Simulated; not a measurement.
C6O6W: results and run times by method

C6O6W has 13 atoms, and is taken here with a charge of +1 and with spin multiplicity 2. A run at the CCSD(T)/def2-SVP level (187 basis functions) took 8.2 min, on 8 threads of an Intel Xeon Platinum 8488C (Sapphire Rapids). Every run below took under ten minutes.

Neighbour distances: W–C 2.12 Å, C–O 1.13 Å. Single points, computed with an electronic-structure code. Settings: unrestricted; core potential. Hardware for each run: 8 threads of an Intel Xeon Platinum 8488C (Sapphire Rapids).

Method     Basis                     Energy (hartree)  Wall time  Notes
LDA        def2-TZVPP                −741.86606        8.3 s      also forces
PBE-D4     def2-TZVPP                −746.56514        14 s       also forces
B97M-V     def2-TZVPP                −747.09472        34 s       also forces
r²SCAN-D4  def2-TZVPP                −746.92666        24 s       also forces
B3LYP-D4   def2-TZVPP                −747.26012        43 s       also forces
PBE0-D4    def2-TZVPP                −746.46728        33 s       also forces
ωB97M-V    def2-TZVPP                −746.97418        95 s       also forces
PBE-QIDH   def2-TZVPP                −746.24317        49 s
MP2        def2-TZVPP                −745.63031        83 s
CCSD(T)    def2-SVP (187 functions)  −744.30523        8.2 min

No ratio to PBE-D4/def2-TZVPP is drawn for the higher levels, because of different settings or searches for a lower state.

The CCSD(T)/def2-SVP run was launched with:
    dft run input.yaml --threads 8 --pin off --max-ram 18432MiB --backend cpu --events-out ev --progress --plain --runs-dir out

Each time is the wall time of a single run on a shared host, where other jobs can slow it. The program was a development build of December 2026, and later builds may differ in speed. Unless noted, its times include a search for a lower state from other starts. The results hold for the settings shown, and need not be converged.
